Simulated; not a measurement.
# Timings for Be6Se6: PBE, PBE0 and more

Be6Se6 has 12 atoms, and is taken here with a charge of −1 and with spin multiplicity 2. A run at the PBE0-D4/def2-SVP level (246 basis functions) finished in 13 s, on 4 threads of an AMD EPYC 9R45 (Zen 5).

Neighbour distances: Be–Se 2.17 to 2.20 Å. Single points, computed with an electronic-structure code. Settings: def2-SVP (246 functions); unrestricted; no search from other starts. Each run used 4 threads of an AMD EPYC 9R45 (Zen 5).

| Method | Energy (hartree) | Wall time | Notes |
| --- | --- | --- | --- |
| PBE-D4 | −14494.35903 | 6.5 s | started from an earlier run |
| B97M-V | −14494.16915 | 30 s | started from an earlier run |
| PBE0-D4 | −14494.85861 | 13 s |  |

No ratio to PBE-D4 is drawn for B97M-V or PBE0-D4, because of different settings or a start from an earlier run. The highest filled level lies above zero in at least one run, where the extra charge is then held only by the finite basis.

The PBE0-D4 run was launched with `dft run in.yaml --threads 4 --pin off --events-out ev --progress --plain --max-ram 6963MiB`.

Each time is the wall time of a single run on a host shared with other jobs, which makes it rough. The program was a development build of December 2026, and later builds may differ in speed. The results hold for the settings shown, and need not be converged.
